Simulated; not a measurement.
# Timings for CH4ClInS: HF and CCSD(T)

CH4ClInS has 8 atoms, and is taken here with a charge of +1 and with spin multiplicity 2. A run at the CCSD(T)/x2c-SVPall level (106 basis functions) finished in 72 s, on 1 thread of an Arm Neoverse V1. Every run below took under five minutes.

Neighbour distances include: In–Cl 2.32 Å, In–S 2.27 Å, In–C 1.92 Å, S–H 1.37 Å. Single point, run with an electronic-structure code. Settings: x2c-SVPall (106 functions); unrestricted. CCSD(T) (29 frozen orbitals) took 72 s on 1 thread of an Arm Neoverse V1. Result: energy −6777.40239 hartree, correlation energy −0.53301 hartree.

Another geometry was used too. Neighbour distances include: In–Cl 2.34 Å, In–S 2.37 Å, In–C 2.13 Å, S–H 1.34 Å. Single point, run with an electronic-structure code. Settings: 3-21G (76 functions); unrestricted. HF took 11 s on 1 thread of an Arm Neoverse V1. Result: energy −6607.70513 hartree.

The CCSD(T)/x2c-SVPall run was launched with `dft run molecule.yaml --threads 1 --pin off --max-ram 2610MiB --events-out events.jsonl --progress --plain --runs-dir runs`.

Times are wall-clock times, each measured once on a host shared with other jobs, which makes it rough. The times of the program are those of a development build of December 2026. Unless noted, its times include a search for a lower state from other starts. Results belong to these settings; their convergence is not shown here.
